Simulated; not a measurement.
# The cost of calculations on CH7N3W

CH7N3W has 12 atoms, and is taken here as neutral and with spin multiplicity 1. A run at the CCSD(T)/def2-TZVP level (206 basis functions) finished in 2.4 min, on 4 threads of an Arm Neoverse V1, building on an earlier run.

Neighbour distances: W–N 1.96 Å, W–C 1.74 Å, N–H 1.01 to 1.02 Å, C–H 1.09 Å. Single points, computed with an electronic-structure code. Settings: def2-TZVP (206 functions); no search from other starts; core potential; started from an earlier run. Each run used 4 threads of an Arm Neoverse V1.

| Method | Energy (hartree) | Correlation energy (hartree) | HOMO–LUMO gap (eV) | Wall time | Notes |
| --- | --- | --- | --- | --- | --- |
| PBE-D4 | −273.62055 | – | 4.40 | 1.9 s |  |
| r²SCAN-D4 | −273.73960 | – | 4.89 | 3.8 s |  |
| r²SCANh-D4 | −273.69851 | – | 5.58 | 4.8 s |  |
| ωB97M-V | −273.62107 | – | 9.89 | 9.5 s |  |
| ωB97X-V | −273.69885 | – | 10.37 | 8.5 s |  |
| RPA@PBE | −273.54031 | −1.83438 | – | 5.5 s | 4 frozen orbitals |
| CCSD(T) | −273.06248 | −1.28577 | – | 2.4 min | 4 frozen orbitals |

No ratio to PBE-D4 is drawn for the higher levels, because of a start from an earlier run.

The CCSD(T) run was launched with `dft run in.yaml --threads 4 --pin off --events-out ev --progress --plain --max-ram 4787MiB`.

Times are wall-clock times, each measured once on a shared host, where other jobs can slow it. The times of the program are those of a development build of December 2026. The results hold for the settings shown, and need not be converged.
